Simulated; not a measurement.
# How long does r²SCAN take for C2H4SnZn?

C2H4SnZn (SMILES [CH2]1[CH2][Sn][Zn]1) has 8 atoms, and is taken here as neutral and with spin multiplicity 3, which need not be its ground state. A run at the r²SCAN-D4/def2-SVP level (105 basis functions) needed 5.7 s, on 2 threads of an Arm Neoverse V1. Every run below took under a minute.

Neighbour distances include: Zn–Sn 2.50 Å, Sn–C 2.35 Å, Zn–C 2.29 Å, C–C 1.47 Å. Single points, run with an electronic-structure code. Settings: unrestricted. Each run used 2 threads of an Arm Neoverse V1.
- r²SCAN-D4 (def2-SVP, 105 functions; no search from other starts; core potential): 5.7 s; energy −2071.94628 hartree
- HF (STO-3G, 59 functions): 26 s; energy −7797.83842 hartree

No ratio is drawn from the two times, since the runs differ in settings. ⟨S²⟩ of the unrestricted determinant reaches 3.25, against 2.00 for a pure spin state.

The r²SCAN-D4/def2-SVP run was launched with `dft run input.yaml --threads 2 --pin off --max-ram 4350MiB --events-out events.jsonl --progress --plain --runs-dir runs`.

Times are wall-clock times, each measured once on a host shared with other jobs, which makes it rough. The program was a development build of December 2026, and later builds may differ in speed. Unless noted, its times include a search for a lower state from other starts. The results hold for the settings shown, and need not be converged.
